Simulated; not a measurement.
# As5Te: results and run times by method

As5Te has 6 atoms, and is taken here with a charge of −1 and with spin multiplicity 1. A run at the MP2/def2-SVPD level (225 basis functions) took 16 s, on 4 threads of an Arm Neoverse V1, building on an earlier run. Every run below took under a minute.

Neighbour distances: As–Te 2.59 Å, As–As 2.36 to 2.70 Å. Single points, computed with an electronic-structure code. Settings: no search from other starts; core potential; started from an earlier run. Hardware for each run: 4 threads of an Arm Neoverse V1.
- PBE-D4 (def2-TZVPD, 329 functions; also forces): 13 s; energy −11446.01385 hartree, HOMO–LUMO gap 1.85 eV
- r²SCAN-D4 (def2-TZVPD, 329 functions): 22 s; energy −11447.72358 hartree, HOMO–LUMO gap 2.05 eV
- B3LYP-D4 (def2-TZVPD, 329 functions): 26 s; energy −11447.96033 hartree, HOMO–LUMO gap 2.90 eV
- PBE0-D4 (def2-TZVPD, 329 functions): 27 s; energy −11446.32890 hartree, HOMO–LUMO gap 3.25 eV
- r²SCAN0-D4 (def2-TZVPD, 329 functions): 38 s; energy −11447.61911 hartree, HOMO–LUMO gap 3.39 eV
- MP2 (def2-SVPD, 225 functions; 49 frozen orbitals): 16 s; energy −11438.10828 hartree, correlation energy −1.34851 hartree

No ratio to PBE-D4/def2-TZVPD is drawn for the higher levels, since the runs differ in settings.

The MP2/def2-SVPD run was launched with `dft run in.yaml --threads 4 --pin off --events-out ev --progress --plain --max-ram 4787MiB`.

Each time is the wall time of a single run on a host shared with other jobs, which makes it rough. The times of the program are those of a development build of December 2026. The results hold for the settings shown, and need not be converged.
